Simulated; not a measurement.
# Cs3TlN2 at 2 levels of theory: results, times and hardware

The system is a crystal of composition Cs3TlN2. A run at the r²SCAN level (6 atoms, 6×6×4 k mesh) needed 37 s, on 1 thread of an Intel Xeon 6975P-C (Granite Rapids). Every run below took under five minutes.

Cell: 6 atoms, space group P-6m2, edges of 6.413, 6.413 and 10.454 Å, angles of 90°, 90° and 120°, 62.05 Å³ per atom. Single points with forces and stress, run with an electronic-structure code. Settings: a 6×6×4 k mesh; no spin polarisation. Hardware for each run: 1 thread of an Intel Xeon 6975P-C (Granite Rapids).

| Method | Basis | Gap (eV) | Pressure (GPa) | Largest force (eV/Å) | Wall time | Notes |
| --- | --- | --- | --- | --- | --- | --- |
| PBE | PAW, 420 eV | none | 0.0 | 0.007 | 1.7 min | also bands on a path, DOS, Bader charges, populations and fields on a grid |
| r²SCAN | PAW, 500 eV | none | −0.4 | 1.241 | 37 s |  |

No cost ratio is given, since the runs differ in settings.

The r²SCAN run was launched with `dft run input.yaml --threads 1 --pin off --max-ram 2560MiB --backend cpu --events-out ev --progress --plain --runs-dir out`.

Times are wall-clock times, each measured once on a shared host, where other jobs can slow it. The program was a development build of December 2026, and later builds may differ in speed. The results hold for the settings shown, and need not be converged.
